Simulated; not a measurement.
Timings for C2HK: r²SCAN and PBE0

C2HK (SMILES [C+]1=[CH][K-]1) has 4 atoms, and is taken here as neutral and with spin multiplicity 3, which need not be its ground state. A run at the PBE0/def2-TZVPD level (119 basis functions) finished in 47 s, on 1 thread of an AMD EPYC (Zen 3). Every run below took under a minute.

Neighbour distances: K–C 2.54 to 3.13 Å, C–C 1.24 Å, C–H 1.07 Å. Single point, computed with an electronic-structure code. Settings: def2-TZVPD (119 functions); unrestricted. PBE0 took 47 s on 1 thread of an AMD EPYC (Zen 3). Result: energy −676.25706 hartree.

Another geometry was used too. Neighbour distances: K–C 2.43 to 3.15 Å, C–C 1.21 Å, C–H 1.07 Å. Single point, run with an electronic-structure code. Settings: def2-SVP (57 functions); unrestricted; no search from other starts. r²SCAN-D4 took 8.1 s on 1 thread of an AMD EPYC (Zen 3). Result: energy −676.27515 hartree.

The PBE0/def2-TZVPD run was launched with:
    dft run input.yaml --threads 1 --pin off --max-ram 2610MiB --events-out events.jsonl --progress --plain --runs-dir runs

Each time is the wall time of a single run on a shared host, where other jobs can slow it. The program was a development build of December 2026, and later builds may differ in speed. Unless noted, its times include a search for a lower state from other starts. Results belong to these settings; their convergence is not shown here.
